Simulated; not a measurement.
# How long does CCSD(T) take for C2H9N?

C2H9N (SMILES C.CN) has 12 atoms, and is taken here as neutral and with spin multiplicity 1. A run at the CCSD(T)/def2-TZVPPD level (264 basis functions) took 2.1 min, on 4 threads of an Arm Neoverse V1. Every run below took under five minutes.

Neighbour distances: C–N 1.45 Å, N–H 1.01 Å, C–H 1.09 to 1.10 Å. No bond of normal length joins CH5N and CH4, which come within 2.59 Å. Single points, computed with an electronic-structure code. Hardware for each run: 4 threads of an Arm Neoverse V1.

| Method | Basis | Energy (hartree) | Correlation energy (hartree) | HOMO–LUMO gap (eV) | Wall time | Notes |
| --- | --- | --- | --- | --- | --- | --- |
| PBE-D4 | def2-TZVPPD (264 functions) | −136.23834 | – | – | 1.8 s |  |
| revPBE-D4 | def2-TZVPPD (264 functions) | −136.40314 | – | – | 1.8 s |  |
| B97M-V | def2-TZVPPD (264 functions) | −136.41838 | – | – | 7.5 s |  |
| r²SCAN-D4 | def2-TZVPPD (264 functions) | −136.33981 | – | – | 3.3 s |  |
| HF | STO-3G (24 functions) | −133.75810 | – | – | 0.10 s |  |
| B3LYP-D4 | def2-TZVPPD (264 functions) | −136.45133 | – | – | 2.3 s |  |
| PBE0-D4 | def2-TZVPPD (264 functions) | −136.26120 | – | 7.23 | 2.2 s |  |
| ωB97M-V | def2-TZVPPD (264 functions) | −136.33666 | – | – | 7.0 s |  |
| B2PLYP | def2-TZVPPD (264 functions) | −136.30069 | – | – | 5.0 s | 3 frozen orbitals |
| MP2 | def2-QZVPPD (486 functions) | −136.12171 | −0.64345 | – | 22 s | 3 frozen orbitals |
| CCSD(T) | def2-TZVPPD (264 functions) | −136.14416 | −0.67253 | – | 2.1 min | 3 frozen orbitals |

With matching settings and hardware, ωB97M-V/def2-TZVPPD took about 4.0 times as long as PBE-D4/def2-TZVPPD, B2PLYP/def2-TZVPPD about 2.8 times and CCSD(T)/def2-TZVPPD about 73 times. No ratio to PBE-D4/def2-TZVPPD is drawn for MP2/def2-QZVPPD, since the runs differ in settings.

The CCSD(T)/def2-TZVPPD run was launched with `dft run in.yaml --threads 4 --pin off --events-out ev --progress --plain --max-ram 9574MiB`.

Each time is the wall time of a single run on a shared host, where other jobs can slow it. The times of the program are those of a development build of December 2026. Unless noted, its times include a search for a lower state from other starts. Results belong to these settings; their convergence is not shown here.
